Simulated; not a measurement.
Timings for C2H9OPSi: PBE, CCSD(T) and more

C2H9OPSi (SMILES COC[SiH2]P) has 14 atoms, and is taken here as neutral and with spin multiplicity 1. A run at the CCSD(T)/def2-TZVPP level (303 basis functions) needed 6.6 min, on 4 threads of an Intel Xeon Platinum 8488C (Sapphire Rapids). Every run below took under ten minutes.

Neighbour distances include: Si–P 2.26 Å, Si–C 1.89 Å, C–O 1.40 to 1.41 Å, P–H 1.42 Å. Single points, run with an electronic-structure code. Each one ran with 4 threads of an Intel Xeon Platinum 8488C (Sapphire Rapids).

Method     Basis                       Energy (hartree)  Correlation energy (hartree)  HOMO–LUMO gap (eV)  Dipole (D)  Wall time  Notes
PBE-D4     def2-TZVPP (303 functions)  −787.26057        –                             5.55                1.18        2.5 s      also forces
r²SCAN-D4  def2-TZVPP (303 functions)  −787.61804        –                             6.13                1.20        3.7 s      also forces
B3LYP-D4   def2-TZVPP (303 functions)  −787.82530        –                             7.45                1.22        4.8 s      also forces
PBE0-D4    def2-TZVPP (303 functions)  −787.33445        –                             7.89                –           3.0 s
ωB97X-V    def2-TZVPP (303 functions)  −787.61238        –                             12.21               –           6.5 s
B2PLYP     def2-TZVPP (303 functions)  −787.38165        –                             –                   –           5.5 s      13 frozen orbitals
MP2        def2-QZVPP (581 functions)  −786.53256        −0.93266                      –                   –           25 s       13 frozen orbitals
CCSD(T)    def2-TZVPP (303 functions)  −786.54522        −0.97158                      –                   –           6.6 min    13 frozen orbitals

On like hardware and at like settings, r²SCAN-D4/def2-TZVPP took about 1.5 times as long as PBE-D4/def2-TZVPP, and B3LYP-D4/def2-TZVPP about 1.9 times. No ratio to PBE-D4/def2-TZVPP is drawn for the other higher levels, since the runs differ in settings.

The CCSD(T)/def2-TZVPP run was launched with:
    dft run in.yaml --threads 4 --pin off --events-out ev --progress --plain --max-ram 10444MiB

Each time is the wall time of a single run on a host shared with other jobs, which makes it rough. The times of the program are those of a development build of December 2026. Unless noted, its times include a search for a lower state from other starts. Results belong to these settings; their convergence is not shown here.
